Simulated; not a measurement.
The cost of calculations on CuBSiF2

CuBSiF2 has 5 atoms, and is taken here as neutral and with spin multiplicity 1. A run at the r²SCAN-D4/def2-SVP level (91 basis functions) finished in 1.8 s, on 1 thread of an Intel Xeon 6975P-C (Granite Rapids).

Neighbour distances: Cu–Si 2.29 Å, Cu–B 2.24 Å, B–F 1.36 Å. Single points, run with an electronic-structure code. Each run used 1 thread of an Intel Xeon 6975P-C (Granite Rapids).

Method     Basis                    Energy (hartree)  HOMO–LUMO gap (eV)  Wall time  Notes
r²SCAN-D4  def2-SVP (91 functions)  −2153.89324       0.21                1.8 s      no search from other starts
HF         STO-3G (42 functions)    −2126.39125       –                   1.9 s

No cost ratio is given, since the runs differ in settings.

The r²SCAN-D4/def2-SVP run was launched with:
    dft run input.yaml --threads 1 --pin off --max-ram 2610MiB --events-out events.jsonl --progress --plain --runs-dir runs

Times are wall-clock times, each measured once on a shared host, where other jobs can slow it. The times of the program are those of a development build of December 2026. Unless noted, its times include a search for a lower state from other starts. Results belong to these settings; their convergence is not shown here.
